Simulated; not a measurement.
# GeSiHF2: results and run times by method

GeSiHF2 (SMILES [F][Ge]([F])=[SiH]) has 5 atoms, and is taken here as neutral and with spin multiplicity 2. A run at the r²SCAN-D4/def2-SVP level (83 basis functions) needed 3.6 s, on 1 thread of an Intel Xeon 6975P-C (Granite Rapids). Every run below took under ten seconds.

Neighbour distances: Ge–Si 2.55 Å, Ge–F 1.84 to 1.98 Å, Si–H 1.50 Å. Single points, run with an electronic-structure code. Settings: unrestricted. Hardware for each run: 1 thread of an Intel Xeon 6975P-C (Granite Rapids).
- r²SCAN-D4 (def2-SVP, 83 functions; no search from other starts): 3.6 s; energy −2566.14582 hartree
- HF (STO-3G, 38 functions): 0.52 s; energy −2533.89108 hartree

No ratio is drawn from the two times, since the runs differ in settings.

The r²SCAN-D4/def2-SVP run was launched with `dft run input.yaml --threads 1 --pin off --max-ram 2610MiB --events-out events.jsonl --progress --plain --runs-dir runs`.

Each time is the wall time of a single run on a host shared with other jobs, which makes it rough. The program was a development build of December 2026, and later builds may differ in speed. Unless noted, its times include a search for a lower state from other starts. The results hold for the settings shown, and need not be converged.
